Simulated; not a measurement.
# The cost of calculations on C6H9BrSi

C6H9BrSi has 17 atoms, and is taken here with a charge of +1 and with spin multiplicity 2. A run at the B2PLYP/def2-TZVP level (325 basis functions) needed 4.0 s, on one NVIDIA H100 GPU and 2 threads of an AMD EPYC 7R13 (Zen 3), building on an earlier run.

Neighbour distances: Si–Br 2.25 Å, Si–C 1.87 Å, C–C 1.34 Å, C–H 1.10 Å. Single points, computed with an electronic-structure code. Settings: def2-TZVP (325 functions); unrestricted; no search from other starts. Each one ran with one NVIDIA H100 GPU and 2 threads of an AMD EPYC 7R13 (Zen 3).
- PBE-D4 (started from an earlier run): 6.5 s; energy −3096.61979 hartree
- PBE0-D4: 10 s; energy −3096.75132 hartree
- B2PLYP (20 frozen orbitals; started from an earlier run): 4.0 s; energy −3096.71811 hartree

No ratio to PBE-D4 is drawn for PBE0-D4 or B2PLYP, because of different settings or a start from an earlier run.

The B2PLYP run was launched with `dft run in.yaml --threads 2 --pin off --events-out ev --progress --plain --max-ram 22528MiB --backend cuda --devices 0, --max-vram 18GiB`.

Each time is the wall time of a single run on a shared host, where other jobs can slow it. Other jobs may have used the GPU too. The times of the program are those of a development build of December 2026. Results belong to these settings; their convergence is not shown here.
